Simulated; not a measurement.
C3H4BNO3 at 3 levels of theory: results, times and hardware

C3H4BNO3 (SMILES OB(O)c1cocn1) has 12 atoms, and is taken here as neutral and with spin multiplicity 1. A run at the CCSD(T)/def2-SVP level (132 basis functions) finished in 25 s, on 4 threads of an Arm Neoverse V1.

Neighbour distances include: C–O 1.36 Å, C–N 1.29 to 1.40 Å, B–O 1.36 Å, C–C 1.37 Å. Single points, run with an electronic-structure code. Each run used 4 threads of an Arm Neoverse V1.

Method   Basis                       Energy (hartree)  Correlation energy (hartree)  Wall time  Notes
MP2      def2-TZVPP (304 functions)  −421.39967        −1.46333                      11 s       8 frozen orbitals
CCSD(T)  def2-SVP (132 functions)    −420.68818        −1.24649                      25 s       8 frozen orbitals

No ratio is drawn from the two times, since the runs differ in settings.

Another geometry was used too. Neighbour distances include: C–O 1.34 to 1.35 Å, C–N 1.29 to 1.38 Å, B–O 1.35 Å, C–C 1.37 Å. Single point, computed with an electronic-structure code. Settings: def2-SVP (132 functions); no search from other starts. r²SCAN-D4 took 1.6 s on 4 threads of an Arm Neoverse V1. Result: energy −421.57215 hartree.

The CCSD(T)/def2-SVP run was launched with:
    dft run input.yaml --threads 4 --pin off --max-ram 7830MiB --events-out events.jsonl --progress --plain --runs-dir runs

Times are wall-clock times, each measured once on a host shared with other jobs, which makes it rough. The program was a development build of December 2026, and later builds may differ in speed. Unless noted, its times include a search for a lower state from other starts. Results belong to these settings; their convergence is not shown here.
